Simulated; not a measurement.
# The cost of calculations on C3H10AlFO

C3H10AlFO has 16 atoms, and is taken here as neutral and with spin multiplicity 3, which need not be its ground state. A run at the CCSD(T)/def2-SVP level (138 basis functions) needed 1.7 min, on 4 threads of an Arm Neoverse V1. Every run below took under five minutes.

Neighbour distances include: Al–F 1.72 Å, Al–O 2.02 Å, C–O 1.44 to 1.45 Å, C–C 1.51 Å. No bond of normal length joins C3H8AlFO, H and H, which come within 0.84 Å. Single points, run with an electronic-structure code. Settings: unrestricted. Each run used 4 threads of an Arm Neoverse V1.
- MP2 (def2-TZVPP, 337 functions; 10 frozen orbitals): 18 s; energy −536.82971 hartree, correlation energy −1.10895 hartree
- CCSD(T) (def2-SVP, 138 functions; 10 frozen orbitals): 1.7 min; energy −536.24670 hartree, correlation energy −0.96307 hartree

No cost ratio is given, since the runs differ in settings.

The CCSD(T)/def2-SVP run was launched with `dft run input.yaml --threads 4 --pin off --max-ram 7830MiB --events-out events.jsonl --progress --plain --runs-dir runs`.

Each time is the wall time of a single run on a shared host, where other jobs can slow it. The program was a development build of December 2026, and later builds may differ in speed. Unless noted, its times include a search for a lower state from other starts. Results belong to these settings; their convergence is not shown here.
